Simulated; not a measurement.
# How long does r²SCAN take for GeSiNH6?

GeSiNH6 (SMILES [SiH][NH2+][GeH3]) has 9 atoms, and is taken here with a charge of +1 and with spin multiplicity 1. A run at the r²SCAN-D4/def2-SVP level (94 basis functions) took 0.90 s, on 2 threads of an Intel Xeon 6975P-C (Granite Rapids).

Neighbour distances include: Ge–N 2.00 Å, Si–N 1.88 Å, Ge–H 1.49 Å, Si–H 1.49 Å. Single points, computed with an electronic-structure code. Hardware for each run: 2 threads of an Intel Xeon 6975P-C (Granite Rapids).

| Method | Basis | Energy (hartree) | HOMO–LUMO gap (eV) | Wall time | Notes |
| --- | --- | --- | --- | --- | --- |
| r²SCAN-D4 | def2-SVP (94 functions) | −2424.09145 | 2.65 | 0.90 s | no search from other starts |
| HF | STO-3G (38 functions) | −2394.45106 | – | 0.12 s |  |

No cost ratio is given, since the runs differ in settings.

The r²SCAN-D4/def2-SVP run was launched with `dft run input.yaml --threads 2 --pin off --max-ram 4350MiB --events-out events.jsonl --progress --plain --runs-dir runs`.

Each time is the wall time of a single run on a shared host, where other jobs can slow it. The times of the program are those of a development build of December 2026. Unless noted, its times include a search for a lower state from other starts. Results belong to these settings; their convergence is not shown here.
